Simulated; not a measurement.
# How long does CCSD(T) take for HfSi5?

HfSi5 has 6 atoms, and is taken here as neutral and with spin multiplicity 1. A run at the CCSD(T)/def2-TZVP level (225 basis functions) needed 94 s, on 4 threads of an Arm Neoverse V2, building on an earlier run.

Neighbour distances: Hf–Si 2.54 to 3.54 Å, Si–Si 2.20 to 2.66 Å. Single points, run with an electronic-structure code. Settings: def2-TZVP (225 functions); no search from other starts; core potential; started from an earlier run. Each run used 4 threads of an Arm Neoverse V2.

| Method | Energy (hartree) | Correlation energy (hartree) | HOMO–LUMO gap (eV) | Wall time | Notes |
| --- | --- | --- | --- | --- | --- |
| BLYP-D4 | −1495.41663 | – | 0.77 | 3.4 s |  |
| revPBE-D4 | −1495.21520 | – | 0.85 | 3.1 s |  |
| r²SCAN-D4 | −1495.30412 | – | 1.03 | 7.5 s |  |
| PBE0-D4 | −1494.80413 | – | 2.21 | 7.0 s |  |
| CCSD(T) | −1492.90471 | −0.94750 | – | 94 s | 25 frozen orbitals |

No ratio to BLYP-D4 is drawn for r²SCAN-D4, PBE0-D4 or CCSD(T), because of a start from an earlier run.

The CCSD(T) run was launched with `dft run in.yaml --threads 4 --pin off --events-out ev --progress --plain --max-ram 4787MiB`.

Times are wall-clock times, each measured once on a host shared with other jobs, which makes it rough. The times of the program are those of a development build of December 2026. Results belong to these settings; their convergence is not shown here.
